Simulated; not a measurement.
# What PBE and CCSD(T) cost for CH7FGe2

CH7FGe2 (SMILES [F][GeH2][CH2][GeH3]) has 11 atoms, and is taken here as neutral and with spin multiplicity 1. A run at the CCSD(T)/def2-TZVPP level (256 basis functions) finished in 3.4 s, on one NVIDIA H100 GPU and 2 threads of an AMD EPYC 7R13 (Zen 3). Every run below took under a minute.

Neighbour distances: Ge–F 1.75 Å, Ge–C 1.94 to 1.96 Å, Ge–H 1.54 Å, C–H 1.09 Å. Single points, run with an electronic-structure code.

| Method | Basis | Energy (hartree) | Correlation energy (hartree) | HOMO–LUMO gap (eV) | Dipole (D) | Wall time | Hardware | Notes |
| --- | --- | --- | --- | --- | --- | --- | --- | --- |
| PBE-D4 | def2-TZVPP (256 functions) | −4295.46897 | – | 6.59 | 1.91 | 4.1 s | 2 threads, AMD EPYC 7R13 (Zen 3) | also forces |
| r²SCAN-D4 | def2-TZVPP (256 functions) | −4296.17462 | – | 7.23 | 1.98 | 7.5 s | 2 threads, AMD EPYC 7R13 (Zen 3) | also forces |
| B3LYP-D4 | def2-TZVPP (256 functions) | −4296.37123 | – | 8.28 | 2.04 | 8.5 s | 2 threads, AMD EPYC 7R13 (Zen 3) | also forces |
| PBE0-D4 | def2-TZVPP (256 functions) | −4295.59097 | – | 8.77 | – | 6.0 s | 2 threads, AMD EPYC 7R13 (Zen 3) |  |
| ωB97M-V | def2-TZVPP (256 functions) | −4295.96132 | – | 12.70 | 2.05 | 19 s | 2 threads, AMD EPYC 7R13 (Zen 3) | also forces |
| B2PLYP | def2-TZVPP (256 functions) | −4295.42545 | – | – | – | 9.5 s | 2 threads, AMD EPYC 7R13 (Zen 3) | 20 frozen orbitals |
| MP2 | def2-QZVPP (502 functions) | −4293.81988 | −1.51656 | – | – | 4.8 s | 1 × NVIDIA H100 + 2 threads, AMD EPYC 7R13 (Zen 3) | 20 frozen orbitals |
| CCSD(T) | def2-TZVPP (256 functions) | −4293.22860 | −1.01659 | – | – | 3.4 s | 1 × NVIDIA H100 + 2 threads, AMD EPYC 7R13 (Zen 3) | 20 frozen orbitals |

With matching settings and hardware, r²SCAN-D4/def2-TZVPP took about 1.8 times as long as PBE-D4/def2-TZVPP, and ωB97M-V/def2-TZVPP about 4.6 times. No ratio to PBE-D4/def2-TZVPP is drawn for some of the others, since the runs differ in hardware or settings.

Neighbour distances at the start: Ge–F 1.77 Å, Ge–C 1.95 to 1.98 Å, Ge–H 1.55 Å, C–H 1.11 Å. Geometry optimisation, run with an electronic-structure code. Settings: def2-TZVP (200 functions). PBE0-D4 took 7.0 s on one NVIDIA H100 GPU and 2 threads of an AMD EPYC 7R13 (Zen 3). Result: energy −4295.58908 hartree, dipole 2.04 D.

The CCSD(T)/def2-TZVPP run was launched with `dft run in.yaml --threads 2 --pin off --events-out ev --progress --plain --max-ram 31744MiB --backend cuda --devices 0, --max-vram 18GiB`.

Each time is the wall time of a single run on a host shared with other jobs, which makes it rough. Other jobs may have used the GPU too. The program was a development build of December 2026, and later builds may differ in speed. Unless noted, its times include a search for a lower state from other starts. Results belong to these settings; their convergence is not shown here.
